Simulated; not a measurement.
# How long does r²SCAN take for BeGaH3SO?

BeGaH3SO has 7 atoms, and is taken here as neutral and with spin multiplicity 1. A run at the r²SCAN-D4/def2-SVP level (88 basis functions) needed 1.6 s, on 2 threads of an Arm Neoverse V1. Every run below took under ten seconds.

Neighbour distances include: Ga–O 1.85 Å, Be–S 1.98 Å, Be–O 1.65 Å, S–H 1.31 Å. Single points, run with an electronic-structure code. Each one ran with 2 threads of an Arm Neoverse V1.

| Method | Basis | Energy (hartree) | Wall time | Notes |
| --- | --- | --- | --- | --- |
| r²SCAN-D4 | def2-SVP (88 functions) | −2414.38832 | 1.6 s | no search from other starts |
| HF | STO-3G (40 functions) | −2384.16297 | 0.64 s |  |

No cost ratio is given, since the runs differ in settings.

The r²SCAN-D4/def2-SVP run was launched with `dft run input.yaml --threads 2 --pin off --max-ram 4350MiB --events-out events.jsonl --progress --plain --runs-dir runs`.

Each time is the wall time of a single run on a host shared with other jobs, which makes it rough. The program was a development build of December 2026, and later builds may differ in speed. Unless noted, its times include a search for a lower state from other starts. The results hold for the settings shown, and need not be converged.
